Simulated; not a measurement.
# The cost of calculations on ZrH2O2Cl2

ZrH2O2Cl2 has 7 atoms, and is taken here as neutral and with spin multiplicity 1. A run at the CCSD(T)/def2-SVP level (105 basis functions) finished in 7.8 s, on 2 threads of an Intel Xeon 6975P-C (Granite Rapids). Every run below took under ten seconds.

Neighbour distances include: Zr–Cl 2.50 to 2.72 Å, Zr–O 1.74 to 1.94 Å, Zr–H 2.54 Å, Cl–H 1.37 Å. Single points, run with an electronic-structure code. Settings: core potential. Each one ran with 2 threads of an Intel Xeon 6975P-C (Granite Rapids).

| Method | Basis | Energy (hartree) | Correlation energy (hartree) | Wall time | Notes |
| --- | --- | --- | --- | --- | --- |
| MP2 | def2-TZVPP (230 functions) | −1117.96168 | −1.25059 | 3.6 s | 12 frozen orbitals |
| CCSD(T) | def2-SVP (105 functions) | −1117.16182 | −0.96897 | 7.8 s | 12 frozen orbitals |

No cost ratio is given, since the runs differ in settings.

The CCSD(T)/def2-SVP run was launched with `dft run input.yaml --threads 2 --pin off --max-ram 5220MiB --events-out events.jsonl --progress --plain --runs-dir runs`.

Times are wall-clock times, each measured once on a shared host, where other jobs can slow it. The program was a development build of December 2026, and later builds may differ in speed. Unless noted, its times include a search for a lower state from other starts. Results belong to these settings; their convergence is not shown here.
